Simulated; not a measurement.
# Cd3F4: results and run times by method

Cd3F4 has 7 atoms, and is taken here with a charge of +1 and with spin multiplicity 2. A run at the RPA@PBE/def2-TZVP level (244 basis functions) took 23 s, on 4 threads of an Arm Neoverse V1, building on an earlier run. Every run below took under a minute.

Neighbour distances: Cd–Cd 3.34 to 3.36 Å, Cd–F 2.11 to 2.26 Å. Single points, computed with an electronic-structure code. Settings: unrestricted; no search from other starts. Each one ran with 4 threads of an Arm Neoverse V1.

| Method | Basis | Energy (hartree) | Correlation energy (hartree) | Wall time | Notes |
| --- | --- | --- | --- | --- | --- |
| PBE-D4 | def2-TZVP (244 functions) | −902.33980 | – | 7.0 s | core potential; started from an earlier run; also forces |
| r²SCAN-D4 | def2-TZVP (244 functions) | −902.72057 | – | 14 s | core potential; started from an earlier run |
| HF | STO-3G (101 functions) | −16627.03144 | – | 5.5 s |  |
| BHLYP-D4 | def2-TZVP (244 functions) | −902.29476 | – | 16 s | core potential; started from an earlier run |
| PBE0-D4 | def2-TZVP (244 functions) | −902.29796 | – | 14 s | core potential; started from an earlier run |
| r²SCANh-D4 | def2-TZVP (244 functions) | −902.64890 | – | 21 s | core potential; started from an earlier run |
| PBE-QIDH | def2-TZVP (244 functions) | −901.88975 | – | 24 s | 4 frozen orbitals; core potential; started from an earlier run |
| MP2 | def2-TZVP (244 functions) | −900.89361 | −2.48656 | 19 s | 4 frozen orbitals; core potential; started from an earlier run |
| RPA@PBE | def2-TZVP (244 functions) | −901.69674 | −3.43725 | 23 s | 4 frozen orbitals; core potential; started from an earlier run |

No ratio to PBE-D4/def2-TZVP is drawn for the higher levels, since the runs differ in settings.

The RPA@PBE/def2-TZVP run was launched with `dft run in.yaml --threads 4 --pin off --events-out ev --progress --plain --max-ram 4787MiB`.

Times are wall-clock times, each measured once on a shared host, where other jobs can slow it. The program was a development build of December 2026, and later builds may differ in speed. The results hold for the settings shown, and need not be converged.
